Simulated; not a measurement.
# The cost of calculations on Cu4S3

Cu4S3 has 7 atoms, and is taken here as neutral and with spin multiplicity 3, which need not be its ground state. A run at the PBE0-D4/def2-SVP level (178 basis functions) needed 17 s, on 4 threads of an Arm Neoverse V2. Every run below took under a minute.

Neighbour distances: Cu–Cu 2.41 to 2.67 Å, Cu–S 2.16 to 2.27 Å. Single points, run with an electronic-structure code. Settings: def2-SVP (178 functions); unrestricted; no search from other starts. Each one ran with 4 threads of an Arm Neoverse V2.
- PBE-D4 (started from an earlier run): 7.5 s; energy −7754.13516 hartree
- r²SCAN-D4 (started from an earlier run): 22 s; energy −7755.51306 hartree
- PBE0-D4: 17 s; energy −7754.21093 hartree

No ratio to PBE-D4 is drawn for r²SCAN-D4 or PBE0-D4, because of different settings or a start from an earlier run.

The PBE0-D4 run was launched with `dft run in.yaml --threads 4 --pin off --events-out ev --progress --plain --max-ram 4787MiB`.

Each time is the wall time of a single run on a host shared with other jobs, which makes it rough. The times of the program are those of a development build of December 2026. The results hold for the settings shown, and need not be converged.
